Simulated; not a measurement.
# How long does CCSD(T) take for C5H9N3?

C5H9N3 (SMILES CCCc1ncn[nH]1) has 17 atoms, and is taken here as neutral and with spin multiplicity 1. A run at the CCSD(T)/def2-SVP level (157 basis functions) took 14 s, on 4 threads of an AMD EPYC 9R45 (Zen 5). Every run below took under a minute.

Neighbour distances include: N–N 1.35 Å, C–N 1.33 to 1.37 Å, C–C 1.50 to 1.54 Å, N–H 1.02 Å. Single points, run with an electronic-structure code. Hardware for each run: 4 threads of an AMD EPYC 9R45 (Zen 5).
- MP2 (def2-TZVPP, 374 functions; 8 frozen orbitals): 3.9 s; energy −359.48692 hartree, correlation energy −1.44221 hartree
- CCSD(T) (def2-SVP, 157 functions; 8 frozen orbitals): 14 s; energy −358.92840 hartree, correlation energy −1.28423 hartree

No ratio is drawn from the two times, since the runs differ in settings.

Another geometry was used too. Neighbour distances include: N–N 1.34 Å, C–N 1.31 to 1.35 Å, C–C 1.48 to 1.54 Å, N–H 1.01 Å. Single point, run with an electronic-structure code. Settings: def2-SVP (157 functions); no search from other starts. r²SCAN-D4 took 0.70 s on 4 threads of an AMD EPYC 9R45 (Zen 5). Result: energy −359.73092 hartree.

The CCSD(T)/def2-SVP run was launched with `dft run input.yaml --threads 4 --pin off --max-ram 7830MiB --events-out events.jsonl --progress --plain --runs-dir runs`.

Times are wall-clock times, each measured once on a shared host, where other jobs can slow it. The program was a development build of December 2026, and later builds may differ in speed. Unless noted, its times include a search for a lower state from other starts. The results hold for the settings shown, and need not be converged.
